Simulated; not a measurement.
# Si2HOF: results and run times by method

Si2HOF (SMILES [O][SiH]=[Si+]F) has 5 atoms, and is taken here with a charge of +1 and with spin multiplicity 2. A run at the r²SCAN-D4/def2-SVP level (69 basis functions) finished in 1.9 s, on 1 thread of an Intel Xeon 6975P-C (Granite Rapids). Every run below took under ten seconds.

Neighbour distances: Si–Si 2.40 Å, Si–F 1.59 Å, Si–O 1.50 Å, Si–H 1.46 Å. Single points, run with an electronic-structure code. Settings: unrestricted. Hardware for each run: 1 thread of an Intel Xeon 6975P-C (Granite Rapids).

| Method | Basis | Energy (hartree) | Wall time | Notes |
| --- | --- | --- | --- | --- |
| r²SCAN-D4 | def2-SVP (69 functions) | −753.86206 | 1.9 s | no search from other starts |
| HF | STO-3G (29 functions) | −743.41794 | 0.60 s |  |

No ratio is drawn from the two times, since the runs differ in settings.

The r²SCAN-D4/def2-SVP run was launched with `dft run input.yaml --threads 1 --pin off --max-ram 2610MiB --events-out events.jsonl --progress --plain --runs-dir runs`.

Times are wall-clock times, each measured once on a shared host, where other jobs can slow it. The times of the program are those of a development build of December 2026. Unless noted, its times include a search for a lower state from other starts. Results belong to these settings; their convergence is not shown here.
